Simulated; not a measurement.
K15Ta16O48 at 2 levels of theory: results, times and hardware

The system is a supercell of composition K15Ta16O48. A run at the r²SCAN level (79 atoms, 1×1×1 k mesh) finished in 8.4 s, on one NVIDIA H100 GPU and 4 threads of an AMD EPYC 7R13 (Zen 3). Every run below took under ten seconds.

Cell: 79 atoms, edges of 11.379 Å, angles of 60°, 13.19 Å³ per atom. Single points with forces, computed with an electronic-structure code. Settings: spin-polarised; total moment held. Hardware for each run: one NVIDIA H100 GPU and 4 threads of an AMD EPYC 7R13 (Zen 3).

Method  Basis                         k mesh         Gap (eV)  Largest force (eV/Å)  Net moment (μB)  Wall time
PBE     PAW (an earlier set), 420 eV  1×1×1 shifted  0.03      0.345                 1.00             5.0 s
r²SCAN  PAW (an earlier set), 500 eV  1×1×1          0.03      0.142                 1.00             8.4 s

No cost ratio is given, since the runs differ in settings.

Each time is the wall time of a single run on a host shared with other jobs, which makes it rough. Other jobs may have used the GPU too. The program was a development build of December 2026, and later builds may differ in speed. With spin, its times can include a search for a lower state. Gaps lie between the cell's highest filled and lowest empty level on the k mesh. Some runs may not have reached the lowest state. Results belong to these settings; their convergence is not shown here.
